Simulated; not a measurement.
# What BHLYP and PBE0 cost for SnN3H6Cl

SnN3H6Cl has 11 atoms, and is taken here with a charge of +1 and with spin multiplicity 2. A run at the PBE0/def2-SVPD level (167 basis functions) finished in 49 s, on 2 threads of an Intel Xeon at 2.6 GHz (Ice Lake). Every run below took under a minute.

Neighbour distances: Sn–Cl 2.35 Å, Sn–N 2.01 Å, N–H 1.01 Å. Single point with forces, run with an electronic-structure code. Settings: def2-TZVP (216 functions); unrestricted; core potential. BHLYP-D3(BJ) took 8.5 s on 8 threads of an Arm Neoverse V1. Result: energy −842.01652 hartree.

Another geometry was used too. Neighbour distances: Sn–Cl 2.38 Å, Sn–N 2.02 Å, N–H 1.02 Å. Single point, computed with an electronic-structure code. Settings: def2-SVPD (167 functions); unrestricted; core potential. PBE0 took 49 s on 2 threads of an Intel Xeon at 2.6 GHz (Ice Lake). Result: energy −841.49460 hartree.

The PBE0/def2-SVPD run was launched with `dft run input.yaml --threads 2 --pin off --max-ram 5220MiB --events-out events.jsonl --progress --plain --runs-dir runs`.

Each time is the wall time of a single run on a shared host, where other jobs can slow it. The times of the program are those of a development build of December 2026. Unless noted, its times include a search for a lower state from other starts. The results hold for the settings shown, and need not be converged.
